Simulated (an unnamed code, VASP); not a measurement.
# How long does r²SCAN take for W3CoB3?

The system is a crystal of composition W3CoB3. A run at the r²SCAN level (14 atoms, 7×7×2 k mesh) took 34 min in VASP, with 1 MPI rank on an Intel Xeon.

Starting cell: 14 atoms, space group Cmcm, edges of 4.499, 4.499 and 10.739 Å, angles of 90°, 90° and 138.8°, 10.23 Å³ per atom. Relaxation of cell and atoms, computed with the unnamed code. Settings: plane waves to 420 eV with PAW; a 6×6×2 k mesh; no spin polarisation; PBE. Result: relaxed volume 10.38 Å³/atom, no gap.

Another cell: 14 atoms, space group Cmcm, edges of 4.500, 4.500 and 10.728 Å, angles of 90°, 90° and 138.7°, 10.24 Å³ per atom. Single point with forces, stress and fields on a grid, run with VASP 6.6.1. Settings: plane waves to 660 eV with PAW (B, Co, W_sv); a 7×7×2 k mesh; no spin polarisation. r²SCAN took 34 min with 1 MPI rank on an Intel Xeon. Result: no gap, pressure 1.9 GPa, largest force 2.262 eV/Å.

The forces show that the atoms are well away from equilibrium. The time of r²SCAN includes a first step with PBE, which took 14 min.

Each step of the r²SCAN run was launched with `mpirun -np 1 vasp_std > vasp.out`.

Each time is the wall time of a single run on a shared host, where other jobs can slow it. The unnamed code was a development build of December 2026. The results hold for the settings shown, and need not be converged.
